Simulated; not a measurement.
# Timings for HfIn2Se5: PBE and r²SCAN

The system is a crystal of composition HfIn2Se5. A run at the r²SCAN level (8 atoms, 12×12×2 k mesh) needed 74 s, on 1 thread of an Intel Xeon 6975P-C (Granite Rapids). Every run below took under five minutes.

Cell: 8 atoms, space group P3m1, edges of 3.967, 3.967 and 17.759 Å, angles of 90°, 90° and 120°, 30.25 Å³ per atom. Single points with forces and stress, run with an electronic-structure code. Settings: no spin polarisation. Each run used 1 thread of an Intel Xeon 6975P-C (Granite Rapids).
- PBE (plane waves to 420 eV with PAW; 6×6×1 mesh): 6.2 s; gap 0.76 eV, pressure 0.0 GPa, largest force 0.011 eV/Å
- r²SCAN (plane waves to 500 eV with PAW; 12×12×2 mesh): 74 s; gap 1.07 eV, pressure −1.5 GPa, largest force 0.269 eV/Å

No cost ratio is given, since the runs differ in settings.

The r²SCAN run was launched with `dft run input.yaml --threads 1 --pin off --max-ram 2560MiB --backend cpu --events-out ev --progress --plain --runs-dir out`.

Times are wall-clock times, each measured once on a shared host, where other jobs can slow it. The times of the program are those of a development build of December 2026. Gaps are read on the k mesh, which can miss the band edges. The results hold for the settings shown, and need not be converged.
